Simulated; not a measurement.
How long does PBE0 take for GeTe4?

GeTe4 has 5 atoms, and is taken here with a charge of −1 and with spin multiplicity 2. A run at the PBE0-D4/def2-TZVPD level (290 basis functions) finished in 48 s, on 4 threads of an Arm Neoverse V1. Every run below took under a minute.

Neighbour distances: Te–Te 2.74 to 2.83 Å, Ge–Te 2.73 to 2.82 Å. Single points, computed with an electronic-structure code. Settings: def2-TZVPD (290 functions); unrestricted; no search from other starts; core potential. Each one ran with 4 threads of an Arm Neoverse V1.

Method     Energy (hartree)  Wall time  Notes
PBE-D4     −3149.01763       38 s       started from an earlier run
r²SCAN-D4  −3149.74111       40 s       started from an earlier run
PBE0-D4    −3149.12441       48 s

No ratio to PBE-D4 is drawn for r²SCAN-D4 or PBE0-D4, because of different settings or a start from an earlier run. The highest filled level lies above zero in at least one run, where the extra charge is then held only by the finite basis.

The PBE0-D4 run was launched with:
    dft run in.yaml --threads 4 --pin off --events-out ev --progress --plain --max-ram 4787MiB

Each time is the wall time of a single run on a host shared with other jobs, which makes it rough. The program was a development build of December 2026, and later builds may differ in speed. The results hold for the settings shown, and need not be converged.
